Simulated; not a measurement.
# Timings for CH3NS: HF and r²SCAN

CH3NS has 6 atoms, and is taken here with a charge of −1 and with spin multiplicity 2. A run at the r²SCAN-D4/def2-SVPD level (91 basis functions) needed 2.1 s, on 2 threads of an Arm Neoverse V1.

Neighbour distances: C–S 1.69 Å, C–N 1.28 Å, N–H 1.02 Å, C–H 1.10 Å. No bond of normal length joins CH2NS and H, which come within 2.23 Å. Single points, computed with an electronic-structure code. Settings: unrestricted. Each one ran with 2 threads of an Arm Neoverse V1.
- r²SCAN-D4 (def2-SVPD, 91 functions; no search from other starts): 2.1 s; energy −492.53547 hartree
- HF (STO-3G, 22 functions): 0.16 s; energy −485.73706 hartree

No ratio is drawn from the two times, since the runs differ in settings.

The r²SCAN-D4/def2-SVPD run was launched with `dft run input.yaml --threads 2 --pin off --max-ram 4350MiB --events-out events.jsonl --progress --plain --runs-dir runs`.

Times are wall-clock times, each measured once on a shared host, where other jobs can slow it. The program was a development build of December 2026, and later builds may differ in speed. Unless noted, its times include a search for a lower state from other starts. Results belong to these settings; their convergence is not shown here.
